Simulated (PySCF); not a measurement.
# The cost of calculations on C4H11NSi

C4H11NSi (SMILES CN1CC[SiH2]C1) has 17 atoms, and is taken here as neutral and with spin multiplicity 1. An NMR calculation at the PBE0/pcSseg-1 level (164 basis functions) needed 22 s in PySCF, on 1 thread of an Intel Xeon Platinum 8488C (Sapphire Rapids). Every run below took under a minute.

Neighbour distances include: Si–C 1.90 to 1.92 Å, C–N 1.45 to 1.46 Å, C–C 1.54 Å, Si–H 1.46 to 1.47 Å. NMR calculation, computed with PySCF 2.14.0 (with in-house routines). Settings: pcSseg-1 (164 functions); density fitting. PBE0 took 22 s on 1 thread of an Intel Xeon Platinum 8488C (Sapphire Rapids). Result: mean C shielding 148.0 ppm, mean H shielding 29.24 ppm, HOMO–LUMO gap 6.82 eV.

Another geometry was used too. Neighbour distances include: Si–C 1.90 to 1.91 Å, C–N 1.44 to 1.45 Å, C–C 1.53 Å, Si–H 1.46 to 1.47 Å. NMR calculation, run with PySCF 2.14.0 (with in-house routines). Settings: pcSseg-1 (164 functions); density fitting. B3LYP took 14 s on 1 thread of an Intel Xeon Platinum 8581C (Emerald Rapids). Result: mean C shielding 140.1 ppm, mean H shielding 29.44 ppm, HOMO–LUMO gap 6.56 eV.

Times are wall-clock times, each measured once on a shared host, where other jobs can slow it. Results belong to these settings; their convergence is not shown here.
